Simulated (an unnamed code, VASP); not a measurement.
# Timings for B18N17O: PBE, HSE06 and more

The system is a supercell of composition B18N17O with a charge of +1 per cell. A run at the HSE06 level (36 atoms, 1×1×1 shifted k mesh) took 27 s in the unnamed code, on one NVIDIA H100 GPU and 2 threads of an AMD EPYC 7R13 (Zen 3), building on an earlier run.

Cell: 36 atoms, edges of 7.465, 7.465 and 6.495 Å, angles of 90°, 90° and 120°, 8.71 Å³ per atom. Single points with forces, computed with the unnamed code. Settings: a 1×1×1 shifted k mesh; no spin polarisation. Hardware for each run: one NVIDIA H100 GPU and 2 threads of an AMD EPYC 7R13 (Zen 3).
- PBE (plane waves to 550 eV with PAW (an earlier set)): 7.5 s; gap 4.38 eV, largest force 0.024 eV/Å
- r²SCAN (plane waves to 500 eV with PAW (an earlier set)): 13 s; gap 4.97 eV, largest force 0.107 eV/Å
- HSE06 (plane waves to 420 eV with PAW (an earlier set); started from an earlier run; also populations and analysis of states): 27 s; gap 5.80 eV, largest force 0.057 eV/Å

No ratio to PBE is drawn for r²SCAN or HSE06, since the runs differ in settings.

The cell is the same as above. Single points with forces and stress, computed with VASP 6.6.1. Settings: no spin polarisation.
- PBE (plane waves to 520 eV with PAW (B, N, O); 1×1×1 mesh): largest force 0.351 eV/Å
- r²SCAN (plane waves to 580 eV with PAW (B, N, O); 1×1×1 shifted mesh; symmetry off): largest force 0.151 eV/Å
- HSE06 (plane waves to 520 eV with PAW (B, N, O); 1×1×1 shifted mesh; PRECFOCK = Fast; symmetry off; also fields on a grid): largest force 0.054 eV/Å

Each step of the HSE06 (VASP) run was launched with `mpirun -np 1 vasp_std > vasp.out`.

Each time is the wall time of a single run on a shared host, where other jobs can slow it. Other jobs may have used the GPU too. The times of the unnamed code are those of a development build of December 2026. Gaps lie between the cell's highest filled and lowest empty level on the k mesh. The 1×1×1 mesh is coarse, and a denser one would cost more. Results belong to these settings; their convergence is not shown here.
